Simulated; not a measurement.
# How long does r²SCAN take for PdTlCl3?

The system is a crystal of composition PdTlCl3. A run at the r²SCAN level (5 atoms, 8×8×8 k mesh) took 49 s, on 1 thread of an Intel Xeon 6975P-C (Granite Rapids). Every run below took under a minute.

Cell: 5 atoms, space group Pm-3m, edges of 4.976 Å, angles of 90°, 24.64 Å³ per atom. Single points with forces, stress, bands on a path, DOS, Bader charges and populations, computed with an electronic-structure code. Settings: an 8×8×8 k mesh; no spin polarisation. Each run used 1 thread of an Intel Xeon 6975P-C (Granite Rapids).

| Method | Basis | Gap (eV) | Pressure (GPa) | Wall time | Notes |
| --- | --- | --- | --- | --- | --- |
| LDA | PAW, 420 eV | none | −5.6 | 37 s |  |
| PBE | PAW, 420 eV | none | 0.0 | 35 s | started from an earlier run; also fields on a grid |
| r²SCAN | PAW, 500 eV | none | −1.6 | 49 s | also fields on a grid |

No ratio to PBE is drawn for r²SCAN, since the runs differ in settings.

The r²SCAN run was launched with `dft run input.yaml --threads 1 --pin off --max-ram 2048MiB --backend cpu --events-out ev --progress --plain --runs-dir out`.

Times are wall-clock times, each measured once on a shared host, where other jobs can slow it. The program was a development build of December 2026, and later builds may differ in speed. The results hold for the settings shown, and need not be converged.
